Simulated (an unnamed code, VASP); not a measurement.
# The cost of calculations on BaTiF3

The system is a crystal of composition BaTiF3. A relaxation of cell and atoms at the r²SCAN+U level (5 atoms, 6×6×6 k mesh) took 1.7 min in the unnamed code, on 1 thread of a virtual AMD Turin (Zen 5).

Starting cell: 5 atoms, space group Pm-3m, edges of 3.880 Å, angles of 90°, 11.68 Å³ per atom. Relaxation of cell and atoms, run with the unnamed code. Further output: populations. Settings: plane waves to 500 eV with PAW; a 6×6×6 k mesh; spin-polarised. r²SCAN+U (U = 4 eV on Ti) took 1.7 min on 1 thread of a virtual AMD Turin (Zen 5). Result: relaxed volume 16.59 Å³/atom, no gap, net moment 2.97 μB.

Another cell: 5 atoms, space group Pm-3m, edges of 4.425 Å, angles of 90°, 17.32 Å³ per atom. Single point with populations and fields on a grid, run with VASP 6.6.1. Settings: plane waves to 600 eV with PAW (Ba_sv, F, Ti_sv); an 8×8×8 k mesh; spin-polarised; PBE+U (U = 4 eV on Ti). Result: no gap, pressure −1.9 GPa.

A busy host probably lengthened the run of PBE+U.

The r²SCAN+U run was launched with `dft run input.yaml --threads 1 --pin off --max-ram 2560MiB --backend cpu --events-out ev --progress --plain --runs-dir out`.

Each time is the wall time of a single run on a host shared with other jobs, which makes it rough. The times of the unnamed code are those of a development build of December 2026. With spin, its times can include a search for a lower state. Some runs may not have reached the lowest state. The results hold for the settings shown, and need not be converged.
